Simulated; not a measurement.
# Timings for Si6H: PBE, PBE0 and more

Si6H has 7 atoms, and is taken here with a charge of +1 and with spin multiplicity 1. A run at the PBE0-D4/def2-TZVP level (228 basis functions) finished in 4.2 s, on 4 threads of an Arm Neoverse V2. Every run below took under ten seconds.

Neighbour distances: Si–Si 2.30 to 2.65 Å, Si–H 1.51 Å. Single points, run with an electronic-structure code. Settings: def2-TZVP (228 functions); no search from other starts. Each one ran with 4 threads of an Arm Neoverse V2.

| Method | Energy (hartree) | HOMO–LUMO gap (eV) | Wall time | Notes |
| --- | --- | --- | --- | --- |
| PBE-D4 | −1736.46065 | 0.91 | 2.7 s | started from an earlier run |
| BHLYP-D4 | −1737.27060 | 3.75 | 4.4 s | started from an earlier run |
| PBE0-D4 | −1736.58935 | 2.29 | 4.2 s |  |

No ratio to PBE-D4 is drawn for BHLYP-D4 or PBE0-D4, because of different settings or a start from an earlier run.

The PBE0-D4 run was launched with `dft run in.yaml --threads 4 --pin off --events-out ev --progress --plain --max-ram 4787MiB`.

Times are wall-clock times, each measured once on a shared host, where other jobs can slow it. The times of the program are those of a development build of December 2026. The results hold for the settings shown, and need not be converged.
